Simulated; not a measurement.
# C2H7AlSi at 3 levels of theory: results, times and hardware

C2H7AlSi has 11 atoms, and is taken here with a charge of −1 and with spin multiplicity 2. A run at the ωB97M-V/x2c-TZVPPall level (244 basis functions) took 49 s, on 2 threads of an Arm Neoverse V1.

Neighbour distances include: Si–C 1.84 to 1.89 Å, Al–C 1.91 Å, C–C 1.53 Å, Si–H 1.48 Å. Single points, computed with an electronic-structure code. Hardware for each run: 2 threads of an Arm Neoverse V1.

| Method | Basis | Energy (hartree) | Wall time | Notes |
| --- | --- | --- | --- | --- |
| BLYP | 6-31++G** (122 functions) | −612.19236 | 61 s | unrestricted; also forces |
| CAM-B3LYP | 6-31++G** (122 functions) | −612.20454 | 11 s | restricted open-shell |
| ωB97M-V | x2c-TZVPPall (244 functions) | −613.28825 | 49 s | unrestricted; also forces |

No ratio to BLYP/6-31++G** is drawn for CAM-B3LYP/6-31++G** or ωB97M-V/x2c-TZVPPall, since the runs differ in settings.

The ωB97M-V/x2c-TZVPPall run was launched with `dft run in.yaml --threads 2 --pin off --events-out ev --progress --plain --max-ram 4352MiB`.

Times are wall-clock times, each measured once on a shared host, where other jobs can slow it. The program was a development build of December 2026, and later builds may differ in speed. Unless noted, its times include a search for a lower state from other starts. Results belong to these settings; their convergence is not shown here.
